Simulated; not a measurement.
# Timings for C3H5ClGeN2: r²SCAN, CCSD(T) and more

C3H5ClGeN2 (SMILES Clc1[nH]nc[c]1[GeH3]) has 12 atoms, and is taken here as neutral and with spin multiplicity 1. A run at the CCSD(T)/def2-SVP level (145 basis functions) finished in 1.7 min, on 2 threads of an Intel Xeon at 2.5 GHz (Skylake/Cascade Lake).

Neighbour distances include: Ge–C 1.94 Å, C–Cl 1.72 Å, N–N 1.34 Å, C–N 1.33 to 1.36 Å. Single points, run with an electronic-structure code. Each run used 2 threads of an Intel Xeon at 2.5 GHz (Skylake/Cascade Lake).

| Method | Basis | Energy (hartree) | Correlation energy (hartree) | Wall time | Notes |
| --- | --- | --- | --- | --- | --- |
| MP2 | def2-TZVPP (315 functions) | −2761.66063 | −1.33009 | 47 s | 19 frozen orbitals |
| CCSD(T) | def2-SVP (145 functions) | −2760.81972 | −1.16566 | 1.7 min | 19 frozen orbitals |

No ratio is drawn from the two times, since the runs differ in settings.

Another geometry was used too. Neighbour distances include: Ge–C 1.93 Å, C–Cl 1.70 Å, N–N 1.33 Å, C–N 1.31 to 1.35 Å. Single point, computed with an electronic-structure code. Settings: def2-SVP (145 functions); no search from other starts. r²SCAN-D4 took 6.3 s on 2 threads of an Intel Xeon at 2.5 GHz (Skylake/Cascade Lake). Result: energy −2763.27054 hartree, HOMO–LUMO gap 5.55 eV.

The CCSD(T)/def2-SVP run was launched with `dft run input.yaml --threads 2 --pin off --max-ram 5220MiB --events-out events.jsonl --progress --plain --runs-dir runs`.

Times are wall-clock times, each measured once on a shared host, where other jobs can slow it. The program was a development build of December 2026, and later builds may differ in speed. Unless noted, its times include a search for a lower state from other starts. Results belong to these settings; their convergence is not shown here.
